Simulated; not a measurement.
# How long does r²SCAN take for Zn8Se5S3?

The system is a periodic cell of composition Zn8Se5S3. A run at the r²SCAN level (64 atoms, 1×1×1 shifted k mesh) took 6.9 s, on one NVIDIA GB300 GPU and 8 threads of an Arm Neoverse V2. Every run below took under ten seconds.

Cell: 64 atoms, space group P1, edges of 11.056 Å, angles of 90°, 21.12 Å³ per atom. Single point with forces, populations and analysis of states, run with an electronic-structure code. Settings: plane waves to 500 eV with PAW; a 1×1×1 shifted k mesh; no spin polarisation; symmetry off. r²SCAN took 6.9 s on one NVIDIA GB300 GPU and 8 threads of an Arm Neoverse V2. Result: gap 3.16 eV, largest force 0.036 eV/Å.

Starting cell: 64 atoms, space group P1, edges of 11.056 Å, angles of 90°, 21.12 Å³ per atom. Its atoms' positions may differ from those above. Relaxation of the atoms and part of the cell, run with an electronic-structure code. Further output: populations. Settings: plane waves to 420 eV with PAW; a 1×1×1 shifted k mesh; no spin polarisation; symmetry off. PBEsol took 8.7 s on one NVIDIA GB300 GPU and 8 threads of an Arm Neoverse V2. Result: relaxed volume 21.12 Å³/atom, gap 2.54 eV.

The r²SCAN run was launched with `dft run in.yaml --threads 8 --pin off --max-ram 118750MiB --runs-dir r --events-out ev --progress --plain --backend cuda --devices 0,`.

Times are wall-clock times, each measured once on a host shared with other jobs, which makes it rough. Other jobs may have used the GPU too. The times of the program are those of a development build of December 2026. Gaps are read on the k mesh, which can miss the band edges. The results hold for the settings shown, and need not be converged.
